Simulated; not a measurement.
# C5H10BF: results and run times by method

C5H10BF (SMILES BC1CCCC1F) has 17 atoms, and is taken here as neutral and with spin multiplicity 1. A run at the CCSD(T)/def2-SVP level (148 basis functions) took 65 s, on 2 threads of an Arm Neoverse V1. Every run below took under five minutes.

Neighbour distances include: C–F 1.40 Å, C–C 1.52 to 1.56 Å, B–C 1.55 Å, C–H 1.10 to 1.12 Å. Single points, run with an electronic-structure code. Hardware for each run: 2 threads of an Arm Neoverse V1.
- MP2 (def2-TZVPP, 357 functions; 7 frozen orbitals): 18 s; energy −320.58200 hartree, correlation energy −1.19711 hartree
- CCSD(T) (def2-SVP, 148 functions; 7 frozen orbitals): 65 s; energy −320.08902 hartree, correlation energy −1.06589 hartree

No ratio is drawn from the two times, since the runs differ in settings.

Another geometry was used too. Neighbour distances include: C–F 1.39 Å, C–C 1.53 to 1.54 Å, B–C 1.57 Å, C–H 1.09 to 1.10 Å. Single point, computed with an electronic-structure code. Settings: def2-SVP (148 functions); no search from other starts. r²SCAN-D4 took 4.2 s on 2 threads of an Arm Neoverse V1. Result: energy −320.79247 hartree, HOMO–LUMO gap 5.51 eV.

The CCSD(T)/def2-SVP run was launched with `dft run input.yaml --threads 2 --pin off --max-ram 5220MiB --events-out events.jsonl --progress --plain --runs-dir runs`.

Times are wall-clock times, each measured once on a shared host, where other jobs can slow it. The program was a development build of December 2026, and later builds may differ in speed. Unless noted, its times include a search for a lower state from other starts. The results hold for the settings shown, and need not be converged.
